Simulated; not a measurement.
# Timings for CH4BGaO: r²SCAN, CCSD(T) and more

CH4BGaO has 8 atoms, and is taken here as neutral and with spin multiplicity 1. A run at the CCSD(T)/def2-TZVP level (165 basis functions) needed 46 s, on 2 threads of an Arm Neoverse V1. Every run below took under a minute.

Neighbour distances include: Ga–O 1.83 Å, B–O 1.35 Å, B–C 1.58 Å, C–H 1.10 to 1.11 Å. Single points, run with an electronic-structure code. Each run used 2 threads of an Arm Neoverse V1.

| Method | Basis | Energy (hartree) | Correlation energy (hartree) | HOMO–LUMO gap (eV) | Dipole (D) | Wall time | Notes |
| --- | --- | --- | --- | --- | --- | --- | --- |
| PBE0 | def2-TZVPD (204 functions) | −2065.15954 | – | 5.87 | 1.73 | 6.3 s | also forces |
| CCSD(T) | def2-TZVP (165 functions) | −2063.89464 | −0.75169 | – | – | 46 s | 12 frozen orbitals |

No cost ratio is given, since the runs differ in settings.

Another geometry was used too. Neighbour distances include: Ga–O 1.78 Å, B–O 1.33 Å, B–C 1.59 Å, C–H 1.09 Å. Single point, computed with an electronic-structure code. Settings: def2-SVP (94 functions); no search from other starts. r²SCAN-D4 took 1.6 s on 2 threads of an Arm Neoverse V1. Result: energy −2065.08138 hartree.

The CCSD(T)/def2-TZVP run was launched with `dft run input.yaml --threads 2 --pin off --max-ram 4350MiB --events-out events.jsonl --progress --plain --runs-dir runs`.

Times are wall-clock times, each measured once on a host shared with other jobs, which makes it rough. The program was a development build of December 2026, and later builds may differ in speed. Unless noted, its times include a search for a lower state from other starts. The results hold for the settings shown, and need not be converged.
